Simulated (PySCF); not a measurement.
# Timings for GeH2OCl4: PBE, CCSD(T) and more

GeH2OCl4 has 8 atoms, and is taken here as neutral and with spin multiplicity 1. A run at the CCSD(T)/def2-SVP level (128 basis functions) needed 61 s in PySCF, on 4 threads of an Intel Xeon Platinum 8488C (Sapphire Rapids). Every run below took under five minutes.

Neighbour distances: Ge–Cl 2.11 to 2.68 Å, Ge–O 1.88 Å, Cl–H 1.60 Å, O–H 0.97 to 1.15 Å. Single points, computed with PySCF 2.14.0. Settings: density fitting. Each one ran with 4 threads of an Intel Xeon Platinum 8488C (Sapphire Rapids).
- B2PLYP (def2-TZVPP, 275 functions; 30 frozen orbitals): 14 s; energy −3993.52769 hartree
- MP2 (def2-TZVPP, 275 functions; 30 frozen orbitals): 5.4 s; energy −3990.87998 hartree, correlation energy −1.27620 hartree
- CCSD(T) (def2-SVP, 128 functions; 30 frozen orbitals): 61 s; energy −3989.63940 hartree, correlation energy −1.03412 hartree

At the same numerical settings on the same kind of machine, MP2/def2-TZVPP took about 0.38 times as long as B2PLYP/def2-TZVPP. A ratio under one can come from fewer iterations or a quieter host. No ratio to B2PLYP/def2-TZVPP is drawn for CCSD(T)/def2-SVP, since the runs differ in settings.

Neighbour distances: Ge–Cl 2.11 to 2.68 Å, Ge–O 1.88 Å, Cl–H 1.60 Å, O–H 0.97 to 1.15 Å. The geometry comes from a search for a transition state. Single points, run with PySCF 2.14.0. Settings: def2-TZVPP (275 functions); density fitting. Hardware for each run: 2 threads of an AMD EPYC 9R45 (Zen 5).
- PBE-D4: 15 s; energy −3993.33558 hartree, HOMO–LUMO gap 3.66 eV, dipole 2.82 D
- r²SCAN-D4: 23 s; energy −3994.30856 hartree, HOMO–LUMO gap 4.20 eV, dipole 2.93 D
- PBE0-D4: 11 s; energy −3993.53085 hartree, HOMO–LUMO gap 6.00 eV, dipole 2.94 D

With matching settings and hardware, r²SCAN-D4 took about 1.5 times as long as PBE-D4, and PBE0-D4 about 0.71 times. A ratio under one can come from fewer iterations or a quieter host.

The CCSD(T)/def2-SVP run was launched with `python input.py`.

Each time is the wall time of a single run on a host shared with other jobs, which makes it rough. The results hold for the settings shown, and need not be converged.
